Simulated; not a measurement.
# How long does r²SCAN take for GeSiHSF?

GeSiHSF has 5 atoms, and is taken here as neutral and with spin multiplicity 3, which need not be its ground state. A run at the r²SCAN-D4/def2-SVP level (87 basis functions) took 3.3 s, on 2 threads of an Arm Neoverse V2. Every run below took under ten seconds.

Neighbour distances include: Ge–S 2.23 Å, Ge–Si 2.83 Å, Si–S 2.18 Å, Si–F 1.65 Å. Single points, computed with an electronic-structure code. Settings: unrestricted. Hardware for each run: 2 threads of an Arm Neoverse V2.
- r²SCAN-D4 (def2-SVP, 87 functions; no search from other starts): 3.3 s; energy −2864.49749 hartree
- HF (STO-3G, 42 functions): 1.2 s; energy −2829.08833 hartree

No cost ratio is given, since the runs differ in settings.

The r²SCAN-D4/def2-SVP run was launched with `dft run input.yaml --threads 2 --pin off --max-ram 4350MiB --events-out events.jsonl --progress --plain --runs-dir runs`.

Each time is the wall time of a single run on a host shared with other jobs, which makes it rough. The times of the program are those of a development build of December 2026. Unless noted, its times include a search for a lower state from other starts. Results belong to these settings; their convergence is not shown here.
